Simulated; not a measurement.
# Ti24HO47: results and run times by method

The system is a supercell of composition Ti24HO47 with a charge of −1 per cell. A relaxation of the atoms at the HSE06 level (72 atoms, 1×1×1 shifted k mesh) needed 51 s, on one NVIDIA GB200 GPU and 8 threads of an Arm Neoverse V2.

Starting cell: 72 atoms, edges of 9.183, 9.183 and 8.817 Å, angles of 90°, 10.33 Å³ per atom. Relaxation of the atoms, run with an electronic-structure code. Further output: populations and analysis of states. Settings: plane waves to 420 eV with PAW; a 1×1×1 shifted k mesh; no spin polarisation; symmetry off. HSE06 took 51 s on one NVIDIA GB200 GPU and 8 threads of an Arm Neoverse V2. Result: gap 0.30 eV.

At one k point in this cell, the results of HSE06 may be off.

Starting cell: 72 atoms, edges of 9.183, 9.183 and 8.817 Å, angles of 90°, 10.33 Å³ per atom. Its atoms' positions may differ from those above. Relaxation of the atoms, computed with an electronic-structure code. Further output: populations. Settings: plane waves to 420 eV with PAW; a 1×1×1 shifted k mesh; no spin polarisation; symmetry off. PBEsol took 7.4 s on one NVIDIA GB200 GPU and 8 threads of an Arm Neoverse V2. Result: gap 0.02 eV.

The HSE06 run was launched with `dft run in.yaml --threads 8 --pin off --max-ram 118750MiB --runs-dir r --events-out ev --progress --plain --backend cuda --devices 0, --max-vram 170GiB`.

Times are wall-clock times, each measured once on a shared host, where other jobs can slow it. Other jobs may have used the GPU too. The program was a development build of December 2026, and later builds may differ in speed. Gaps lie between the cell's highest filled and lowest empty level on the k mesh. The 1×1×1 mesh is coarse, and a denser one would cost more. Results belong to these settings; their convergence is not shown here.
